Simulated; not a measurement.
# The cost of calculations on CH4SSn

CH4SSn (SMILES [CH3][Sn]#[SH]) has 7 atoms, and is taken here as neutral and with spin multiplicity 3, which need not be its ground state. A run at the PBE0/def2-TZVPD level (175 basis functions) took 15 s, on 1 thread of an Arm Neoverse V1. Every run below took under a minute.

Neighbour distances: Sn–S 2.51 Å, Sn–C 2.26 Å, S–H 1.37 Å, C–H 1.11 Å. Single point, run with an electronic-structure code. Settings: def2-TZVPD (175 functions); unrestricted; core potential. PBE0 took 15 s on 1 thread of an Arm Neoverse V1. Result: energy −652.79992 hartree.

Another geometry was used too. Neighbour distances: Sn–S 2.44 Å, Sn–C 2.27 Å, S–H 1.32 Å, C–H 1.09 Å. Single point, run with an electronic-structure code. Settings: def2-SVP (78 functions); unrestricted; no search from other starts; core potential. r²SCAN-D4 took 4.2 s on 1 thread of an Arm Neoverse V1. Result: energy −652.81981 hartree.

The PBE0/def2-TZVPD run was launched with `dft run input.yaml --threads 1 --pin off --max-ram 2610MiB --events-out events.jsonl --progress --plain --runs-dir runs`.

Times are wall-clock times, each measured once on a shared host, where other jobs can slow it. The times of the program are those of a development build of December 2026. Unless noted, its times include a search for a lower state from other starts. The results hold for the settings shown, and need not be converged.
